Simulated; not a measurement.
# How long does CCSD(T) take for InBNH5?

InBNH5 has 8 atoms, and is taken here as neutral and with spin multiplicity 1. A run at the CCSD(T)/def2-TZVPP level (182 basis functions) took 63 s, on 2 threads of an Arm Neoverse V1.

Neighbour distances: In–N 2.02 Å, In–B 2.23 Å, N–H 1.01 Å, B–H 1.21 Å. Single points, computed with an electronic-structure code. Settings: def2-TZVPP (182 functions); core potential. Each one ran with 2 threads of an Arm Neoverse V1.
- PBE-D4: 2.0 s; energy −272.66481 hartree
- r²SCAN-D4: 3.7 s; energy −272.79254 hartree
- B3LYP-D4: 2.6 s; energy −272.86137 hartree
- PBE0-D4: 2.5 s; energy −272.67100 hartree, HOMO–LUMO gap 5.68 eV
- ωB97M-V: 9.0 s; energy −272.66837 hartree
- CCSD(T) (6 frozen orbitals): 63 s; energy −271.94223 hartree, correlation energy −0.67649 hartree

On like hardware and at like settings, r²SCAN-D4 took about 1.8 times as long as PBE-D4, ωB97M-V about 4.5 times and CCSD(T) about 32 times.

The CCSD(T) run was launched with `dft run in.yaml --threads 2 --pin off --events-out ev --progress --plain --max-ram 4352MiB`.

Times are wall-clock times, each measured once on a shared host, where other jobs can slow it. The times of the program are those of a development build of December 2026. Unless noted, its times include a search for a lower state from other starts. Results belong to these settings; their convergence is not shown here.
